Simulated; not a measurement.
# CH4ClNO2W at 2 levels of theory: results, times and hardware

CH4ClNO2W has 10 atoms, and is taken here with a charge of −1 and with spin multiplicity 2. A run at the PBE0/def2-SVPD level (180 basis functions) took 11 s, on 2 threads of an Arm Neoverse V2.

Neighbour distances include: W–Cl 2.30 Å, W–O 1.70 to 1.89 Å, W–N 1.74 Å, C–N 1.42 Å. Single point, run with an electronic-structure code. Settings: def2-SVPD (180 functions); unrestricted; no search from other starts; core potential. PBE0 took 11 s on 2 threads of an Arm Neoverse V2. Result: energy −772.44437 hartree.

Another geometry was used too. Neighbour distances include: W–Cl 2.29 Å, W–O 1.70 to 1.89 Å, W–N 1.74 Å, C–N 1.42 Å. Single point with forces, run with an electronic-structure code. Settings: def2-TZVPP (278 functions); restricted open-shell; core potential. wPBEh took 19 s on 4 threads of an Intel Xeon 6975P-C (Granite Rapids). Result: energy −772.92764 hartree.

The PBE0/def2-SVPD run was launched with `dft run input.yaml --threads 2 --pin off --max-ram 6090MiB --events-out events.jsonl --progress --plain --runs-dir runs`.

Each time is the wall time of a single run on a host shared with other jobs, which makes it rough. The times of the program are those of a development build of December 2026. Unless noted, its times include a search for a lower state from other starts. Results belong to these settings; their convergence is not shown here.
